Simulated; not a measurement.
AsH2: results and run times by method

AsH2 has 3 atoms, and is taken here with a charge of −1 and with spin multiplicity 3, which need not be its ground state. A run at the CCSDTQ/aug-cc-pVDZ level (54 basis functions) finished in 38 s, on one NVIDIA H100 GPU and 2 threads of an AMD EPYC 7R13 (Zen 3). Every run below took under a minute.

Neighbour distances: As–H 1.53 Å. No bond of normal length joins AsH and H, which come within 1.94 Å. Single points, computed with an electronic-structure code.

Method    Basis                        Energy (hartree)  Correlation energy (hartree)  Wall time  Hardware                                            Notes
PBE       aug-cc-pVTZ (105 functions)  −2236.70781       –                             8.5 s      1 × NVIDIA H100 + 2 threads, AMD EPYC 7R13 (Zen 3)  unrestricted
r²SCAN    aug-cc-pVTZ (105 functions)  −2237.03487       –                             8.5 s      1 × NVIDIA H100 + 2 threads, AMD EPYC 7R13 (Zen 3)  unrestricted
HF        aug-cc-pVTZ (105 functions)  −2235.32644       –                             8.5 s      1 thread, AMD EPYC 7R13 (Zen 3)                     unrestricted
B3LYP     aug-cc-pVTZ (105 functions)  −2237.09464       –                             7.5 s      1 × NVIDIA H100 + 2 threads, AMD EPYC 7R13 (Zen 3)  unrestricted
PBE0      aug-cc-pVTZ (105 functions)  −2236.76936       –                             7.5 s      1 × NVIDIA H100 + 2 threads, AMD EPYC 7R13 (Zen 3)  unrestricted
ωB97M-V   aug-cc-pVTZ (105 functions)  −2236.90278       –                             16 s       1 × NVIDIA H100 + 2 threads, AMD EPYC 7R13 (Zen 3)  unrestricted
B2PLYP    aug-cc-pVTZ (105 functions)  −2236.62484       –                             15 s       1 × NVIDIA H100 + 2 threads, AMD EPYC 7R13 (Zen 3)  14 frozen orbitals; unrestricted
RPA@PBE   aug-cc-pVTZ (105 functions)  −2235.60403       −0.30058                      20 s       1 × NVIDIA H100 + 2 threads, AMD EPYC 7R13 (Zen 3)  14 frozen orbitals; unrestricted
CCSD(T)   aug-cc-pVTZ (105 functions)  −2235.50386       −0.17742                      18 s       1 × NVIDIA H100 + 2 threads, AMD EPYC 7R13 (Zen 3)  14 frozen orbitals; unrestricted
CCSDT(Q)  aug-cc-pVTZ (105 functions)  −2235.50539       −0.17895                      27 s       1 × NVIDIA H100 + 2 threads, AMD EPYC 7R13 (Zen 3)  14 frozen orbitals; unrestricted
CCSDTQ    aug-cc-pVDZ (54 functions)   −2235.40441       −0.15828                      38 s       1 × NVIDIA H100 + 2 threads, AMD EPYC 7R13 (Zen 3)  14 frozen orbitals; restricted open-shell

No ratio to PBE/aug-cc-pVTZ is drawn for the higher levels, because of different settings or searches for a lower state. The highest filled level lies above zero in at least one run, where the extra charge is then held only by the finite basis. CCSDT(Q)/aug-cc-pVTZ lies 1.53 millihartree below CCSD(T)/aug-cc-pVTZ.

The CCSDTQ/aug-cc-pVDZ run was launched with:
    dft run in.yaml --threads 2 --pin off --events-out ev --progress --plain --max-ram 24576MiB --backend cuda --devices 0, --max-vram 18GiB

Each time is the wall time of a single run on a host shared with other jobs, which makes it rough. Other jobs may have used the GPU too. The program was a development build of December 2026, and later builds may differ in speed. Unless noted, its times include a search for a lower state from other starts. The results hold for the settings shown, and need not be converged.
